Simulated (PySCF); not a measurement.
# C3H11PSi2: results and run times by method

C3H11PSi2 (SMILES C=CC[SiH2][SiH2]P) has 17 atoms, and is taken here as neutral and with spin multiplicity 1. A TDDFT calculation at the PBE0/def2-SVPD level (220 basis functions) needed 46 s in PySCF, on 1 thread of an Arm Neoverse V1. Every run below took under a minute.

Neighbour distances include: Si–P 2.25 Å, Si–Si 2.32 Å, Si–C 1.92 Å, C–C 1.32 to 1.49 Å. TDDFT calculations with polarisability, run with PySCF 2.14.0 (with in-house routines). Settings: density fitting. Each one ran with 1 thread of an Arm Neoverse V1.
- PBE0 (def2-SVPD, 220 functions; 6 singlets and 2 triplets; also fields on a grid): 46 s; lowest singlet excitation 5.78 eV, HOMO–LUMO gap 6.81 eV
- ωB97X-D (aug-cc-pVDZ, 249 functions; 3 singlets and 5 triplets; Tamm–Dancoff): 44 s; lowest singlet excitation 6.17 eV, HOMO–LUMO gap 9.83 eV

No ratio is drawn from the two times, since the runs differ in settings.

Times are wall-clock times, each measured once on a host shared with other jobs, which makes it rough. Results belong to these settings; their convergence is not shown here.
